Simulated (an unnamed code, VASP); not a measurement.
The cost of calculations on GaB31As32

The system is a supercell of composition GaB31As32. A run at the HSE06 level (64 atoms, 1×1×1 shifted k mesh) took 24 s in the unnamed code, on one NVIDIA GB300 GPU and 8 threads of an Arm Neoverse V2.

Cell: 64 atoms, edges of 9.536 Å, angles of 90°, 13.55 Å³ per atom. Single points with forces, populations and analysis of states, run with the unnamed code. Settings: a 1×1×1 shifted k mesh; no spin polarisation; symmetry off. Each one ran with one NVIDIA GB300 GPU and 8 threads of an Arm Neoverse V2.

Method  Basis        Gap (eV)  Largest force (eV/Å)  Wall time
r²SCAN  PAW, 500 eV  2.21      0.198                 4.4 s
HSE06   PAW, 420 eV  –         0.038                 24 s

No ratio is drawn from the two times, since the runs differ in settings. At one k point in this cell, the results of HSE06 may be off.

The cell is the same as above. Single point with forces and stress, computed with VASP 6.6.1. Settings: plane waves to 420 eV with PAW (As, B, Ga_d); a 1×1×1 shifted k mesh; no spin polarisation; symmetry off. PBEsol result: gap 1.82 eV, pressure 3.4 GPa, largest force 0.230 eV/Å.

A busy host probably lengthened the run of PBEsol.

The HSE06 run was launched with:
    dft run in.yaml --threads 8 --pin off --max-ram 118750MiB --runs-dir r --events-out ev --progress --plain --backend cuda --devices 0,

Times are wall-clock times, each measured once on a shared host, where other jobs can slow it. Other jobs may have used the GPU too. The unnamed code was a development build of December 2026, and later builds may differ in speed. Gaps lie between the cell's highest filled and lowest empty level on the k mesh. Results belong to these settings; their convergence is not shown here.
